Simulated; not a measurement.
Timings for C2H2AlF5O: BLYP, CCSD(T) and more

C2H2AlF5O has 11 atoms, and is taken here as neutral and with spin multiplicity 1. A run at the CCSD(T)/def2-TZVPP level (318 basis functions) took 17 s, on one NVIDIA H100 GPU and 2 threads of an AMD EPYC 7R13 (Zen 3). Every run below took under a minute.

Neighbour distances include: Al–F 1.64 to 2.03 Å, Al–O 1.72 Å, C–F 1.31 to 1.43 Å, C–O 1.38 Å. Single points, run with an electronic-structure code. Hardware for each run: one NVIDIA H100 GPU and 2 threads of an AMD EPYC 7R13 (Zen 3).

Method      Basis                       Energy (hartree)  Correlation energy (hartree)  HOMO–LUMO gap (eV)  Dipole (D)  Wall time  Notes
BLYP-D4     def2-TZVPP (318 functions)  −894.75374        –                             6.06                –           14 s
revPBE-D4   def2-TZVPP (318 functions)  −894.54840        –                             6.20                –           16 s
B97M-V      def2-TZVPP (318 functions)  −894.54924        –                             6.85                –           14 s
r²SCAN-D4   def2-TZVPP (318 functions)  −894.50960        –                             6.98                3.60        13 s       also forces
HSE06-D4    def2-TZVPP (318 functions)  −894.02350        –                             8.03                –           15 s
PBE0-D4     def2-TZVPP (318 functions)  −894.05706        –                             8.81                –           13 s
r²SCANh-D4  def2-TZVPP (318 functions)  −894.47158        –                             7.96                –           16 s
B2PLYP      def2-TZVPP (318 functions)  −894.32487        –                             –                   –           14 s       13 frozen orbitals
MP2         def2-QZVPP (586 functions)  −893.47939        −2.03686                      –                   –           13 s       13 frozen orbitals
RPA@PBE     def2-TZVPP (318 functions)  −894.09680        −2.80772                      –                   –           24 s       13 frozen orbitals
CCSD(T)     def2-TZVPP (318 functions)  −893.34514        −1.94060                      –                   –           17 s       13 frozen orbitals

No ratio to BLYP-D4/def2-TZVPP is drawn for the higher levels, because of different settings or a GPU on a shared host.

The CCSD(T)/def2-TZVPP run was launched with:
    dft run in.yaml --threads 2 --pin off --events-out ev --progress --plain --max-ram 32768MiB --backend cuda --devices 0, --max-vram 18GiB

Each time is the wall time of a single run on a shared host, where other jobs can slow it. Other jobs may have used the GPU too. The times of the program are those of a development build of December 2026. Unless noted, its times include a search for a lower state from other starts. Results belong to these settings; their convergence is not shown here.
